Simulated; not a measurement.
# How long does CCSD(T) take for C2HClSi?

C2HClSi (SMILES ClC1=[Si]=C1) has 5 atoms, and is taken here as neutral and with spin multiplicity 1. A run at the CCSD(T)/def2-TZVPP level (160 basis functions) took 18 s, on 2 threads of an Arm Neoverse V2. Every run below took under a minute.

Neighbour distances: C–Cl 1.70 Å, Si–C 1.82 to 1.83 Å, C–C 1.33 Å, C–H 1.08 Å. Single points, computed with an electronic-structure code. Settings: def2-TZVPP (160 functions). Hardware for each run: 2 threads of an Arm Neoverse V2.
- PBE-D4: 1.4 s; energy −826.04819 hartree
- r²SCAN-D4: 3.3 s; energy −826.36844 hartree
- B3LYP-D4: 2.1 s; energy −826.51426 hartree
- PBE0-D4: 2.0 s; energy −826.11063 hartree, HOMO–LUMO gap 5.34 eV
- ωB97M-V: 6.5 s; energy −826.41002 hartree
- CCSD(T) (12 frozen orbitals): 18 s; energy −825.36333 hartree, correlation energy −0.64875 hartree

With matching settings and hardware, r²SCAN-D4 took about 2.3 times as long as PBE-D4, ωB97M-V about 4.5 times and CCSD(T) about 12 times.

The CCSD(T) run was launched with `dft run in.yaml --threads 2 --pin off --events-out ev --progress --plain --max-ram 4352MiB`.

Times are wall-clock times, each measured once on a shared host, where other jobs can slow it. The program was a development build of December 2026, and later builds may differ in speed. Unless noted, its times include a search for a lower state from other starts. Results belong to these settings; their convergence is not shown here.
